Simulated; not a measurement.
How long does PBE0 take for C51H35F3O13S6?

C51H35F3O13S6 has 108 atoms, and is taken here with a charge of −1 and with spin multiplicity 2. A run at the PBE0-D4/def2-SVP level (1221 basis functions) needed 30 s, on one NVIDIA H100 GPU and 11 threads of an AMD EPYC 7R13 (Zen 3). Every run below took under a minute.

Neighbour distances include: C–S 1.75 to 1.76 Å, C–F 1.32 to 1.35 Å, C–O 1.36 to 1.43 Å, C–C 1.35 to 1.52 Å. Single points, computed with an electronic-structure code. Settings: def2-SVP (1221 functions); unrestricted; no search from other starts; density fitting. Hardware for each run: one NVIDIA H100 GPU and 11 threads of an AMD EPYC 7R13 (Zen 3).

Method   Energy (hartree)  Wall time  Notes
PBE-D4   −5623.36295       12 s       started from an earlier run
PBE0-D4  −5623.63811       30 s

No cost ratio is given, since the runs differ in settings.

The PBE0-D4 run was launched with:
    dft run in.yaml --threads 11 --pin off --events-out ev --progress --plain --max-ram 174080MiB --backend cuda --devices 0, --max-vram 75GiB

Times are wall-clock times, each measured once on a host shared with other jobs, which makes it rough. The program was a development build of December 2026, and later builds may differ in speed. The results hold for the settings shown, and need not be converged.
